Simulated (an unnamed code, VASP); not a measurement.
# The cost of calculations on SrAg2Tl2

The system is a crystal of composition SrAg2Tl2. A relaxation of the atoms at the r²SCAN level (5 atoms, 7×7×7 k mesh) took 2.2 min in the unnamed code, on 2 threads of an Arm Neoverse V1, building on an earlier run.

Starting cell: 5 atoms, space group I4/mmm, edges of 4.747, 4.747 and 6.597 Å, angles of 68.9°, 68.9° and 90°, 25.60 Å³ per atom. Relaxation of the atoms, run with the unnamed code. Further output: DOS, Bader charges, populations and fields on a grid. Settings: plane waves to 500 eV with PAW; a 7×7×7 k mesh; no spin polarisation; started from an earlier run. r²SCAN took 2.2 min on 2 threads of an Arm Neoverse V1. Result: no gap.

Another cell: 5 atoms, space group I4/mmm, edges of 4.818, 4.818 and 6.944 Å, angles of 69.7°, 69.7° and 90°, 28.09 Å³ per atom. Single point with forces, stress and populations, run with VASP 6.6.1. Settings: plane waves to 500 eV with PAW (Ag, Sr_sv, Tl_d); a 4×4×4 k mesh; noncollinear spin; PBEsol+SOC. Result: pressure −3.3 GPa, largest force 0.591 eV/Å.

The forces show that the atoms are well away from equilibrium.

The r²SCAN run was launched with `dft run input.yaml --threads 2 --pin off --max-ram 3584MiB --backend cpu --events-out ev --progress --plain --runs-dir out`.

Each time is the wall time of a single run on a host shared with other jobs, which makes it rough. The unnamed code was a development build of December 2026, and later builds may differ in speed. Results belong to these settings; their convergence is not shown here.
